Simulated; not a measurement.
CH2MgOSi: results and run times by method

CH2MgOSi (SMILES C#[Si][O][MgH]) has 6 atoms, and is taken here as neutral and with spin multiplicity 1. A run at the r²SCAN-D4/def2-SVP level (74 basis functions) took 1.3 s, on 2 threads of an Arm Neoverse V1. Every run below took under ten seconds.

Neighbour distances include: Si–O 1.57 Å, Si–C 1.72 Å, Mg–O 1.79 Å, Mg–H 1.57 Å. Single points, computed with an electronic-structure code. Each run used 2 threads of an Arm Neoverse V1.

Method     Basis                    Energy (hartree)  Wall time  Notes
r²SCAN-D4  def2-SVP (74 functions)  −603.64043        1.3 s      no search from other starts
HF         STO-3G (30 functions)    −594.88519        0.10 s

No cost ratio is given, since the runs differ in settings.

The r²SCAN-D4/def2-SVP run was launched with:
    dft run input.yaml --threads 2 --pin off --max-ram 4350MiB --events-out events.jsonl --progress --plain --runs-dir runs

Times are wall-clock times, each measured once on a shared host, where other jobs can slow it. The times of the program are those of a development build of December 2026. Unless noted, its times include a search for a lower state from other starts. The results hold for the settings shown, and need not be converged.
